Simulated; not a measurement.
The cost of calculations on BaFeO3

The system is a crystal of composition BaFeO3. A run at the r²SCAN level (10 atoms, 6×6×6 k mesh) took 3.0 min, on 1 thread of an Intel Xeon at 2.7 GHz.

Cell: 10 atoms, space group P6_3/mmc, edges of 5.709, 5.709 and 4.811 Å, angles of 90°, 90° and 120°, 13.58 Å³ per atom. Single points with forces, stress and populations, run with an electronic-structure code. Settings: a 6×6×6 k mesh; spin-polarised. Each one ran with 1 thread of an Intel Xeon at 2.7 GHz.

Method  Basis        Gap (eV)  Pressure (GPa)  Net moment (μB)  Wall time  Notes
PBE     PAW, 420 eV  none      0.0             4.00             3.5 min    started from an earlier run; also bands on a path, DOS and Bader charges
r²SCAN  PAW, 500 eV  none      −4.1            4.00             3.0 min

No ratio is drawn from the two times, since the runs differ in settings.

The r²SCAN run was launched with:
    dft run input.yaml --threads 1 --pin off --max-ram 2560MiB --backend cpu --events-out ev --progress --plain --runs-dir out

Times are wall-clock times, each measured once on a host shared with other jobs, which makes it rough. The program was a development build of December 2026, and later builds may differ in speed. With spin, its times can include a search for a lower state. Some runs may not have reached the lowest state. The results hold for the settings shown, and need not be converged.
